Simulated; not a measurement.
# How long does PBE0 take for CH6FInSn?

CH6FInSn (SMILES [CH3][In]([F])[SnH3]) has 10 atoms, and is taken here as neutral and with spin multiplicity 3, which need not be its ground state. A run at the PBE0/def2-TZVPD level (243 basis functions) took 22 s, on 2 threads of an Intel Xeon 6975P-C (Granite Rapids). Every run below took under a minute.

Neighbour distances include: In–Sn 2.80 Å, In–F 1.99 Å, In–C 2.17 Å, Sn–H 1.72 Å. Single point, run with an electronic-structure code. Settings: def2-TZVPD (243 functions); unrestricted; core potential. PBE0 took 22 s on 2 threads of an Intel Xeon 6975P-C (Granite Rapids). Result: energy −545.79957 hartree.

Another geometry was used too. Neighbour distances include: In–Sn 2.81 Å, In–F 1.98 Å, In–C 2.24 Å, Sn–H 1.70 to 1.71 Å. Single point, computed with an electronic-structure code. Settings: def2-SVP (110 functions); unrestricted; no search from other starts; core potential. r²SCAN-D4 took 3.3 s on 2 threads of an Intel Xeon 6975P-C (Granite Rapids). Result: energy −545.83020 hartree.

The PBE0/def2-TZVPD run was launched with `dft run input.yaml --threads 2 --pin off --max-ram 4350MiB --events-out events.jsonl --progress --plain --runs-dir runs`.

Times are wall-clock times, each measured once on a host shared with other jobs, which makes it rough. The times of the program are those of a development build of December 2026. Unless noted, its times include a search for a lower state from other starts. Results belong to these settings; their convergence is not shown here.
